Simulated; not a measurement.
# Timings for SnC62: PBEsol and HSE06

The system is a supercell of composition SnC62 with a charge of −1 per cell. A run at the HSE06 level (63 atoms, 1×1×1 shifted k mesh) needed 25 s, on one NVIDIA H100 GPU and 4 threads of an AMD EPYC 7R13 (Zen 3). Every run below took under a minute.

Cell: 63 atoms, edges of 7.108 Å, angles of 90°, 5.70 Å³ per atom. Single point with forces, populations and analysis of states, computed with an electronic-structure code. Settings: plane waves to 420 eV with PAW; a 1×1×1 shifted k mesh; spin-polarised; symmetry off. HSE06 took 25 s on one NVIDIA H100 GPU and 4 threads of an AMD EPYC 7R13 (Zen 3). Result: largest force 0.373 eV/Å.

At one k point in this cell, the results of HSE06 may be off.

Starting cell: 63 atoms, edges of 7.108 Å, angles of 90°, 5.70 Å³ per atom. Its atoms' positions may differ from those above. Relaxation of the atoms, run with an electronic-structure code. Further output: populations. Settings: plane waves to 420 eV with PAW; a 1×1×1 shifted k mesh; spin-polarised; symmetry off. PBEsol took 7.0 s on one NVIDIA H100 GPU and 4 threads of an AMD EPYC 7R13 (Zen 3). Result: no gap, net moment 1.00 μB.

The HSE06 run was launched with `dft run in.yaml --threads 4 --pin off --max-ram 42750MiB --runs-dir r --events-out ev --progress --plain --backend cuda --devices 0, --max-vram 37GiB`.

Each time is the wall time of a single run on a host shared with other jobs, which makes it rough. Other jobs may have used the GPU too. The program was a development build of December 2026, and later builds may differ in speed. With spin, its times can include a search for a lower state. The 1×1×1 mesh is coarse, and a denser one would cost more. Results belong to these settings; their convergence is not shown here.
